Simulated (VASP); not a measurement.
# Timings for Ba2Nb2SiN2: PBE and r²SCAN

The system is a crystal of composition Ba2Nb2SiN2. A run at the r²SCAN level (7 atoms, 6×6×6 k mesh) finished in 35 min in VASP, with 1 MPI rank on an AMD EPYC (Zen 5).

Cell: 7 atoms, space group C2/m, edges of 5.169, 5.169 and 6.091 Å, angles of 91.1°, 91.1° and 85.8°, 23.18 Å³ per atom. Single points with forces and stress, run with VASP 6.6.1. Settings: a 6×6×6 k mesh; no spin polarisation. Hardware for each run: 1 MPI rank on an AMD EPYC (Zen 5).
- PBE (plane waves to 600 eV with PAW (Ba_sv, N, Nb_sv, Si); also fields on a grid): 7.4 min; no gap, pressure 0.5 GPa, largest force 0.168 eV/Å
- r²SCAN (plane waves to 660 eV with PAW (Ba_sv, N, Nb_sv, Si)): 35 min; no gap, pressure 0.0 GPa, largest force 0.248 eV/Å

No ratio is drawn from the two times, since the runs differ in settings. The time of r²SCAN includes a first step with PBE, which took 8.7 min.

Each step of the r²SCAN run was launched with `mpirun -np 1 vasp_std > vasp.out`.

Times are wall-clock times, each measured once on a host shared with other jobs, which makes it rough. Results belong to these settings; their convergence is not shown here.
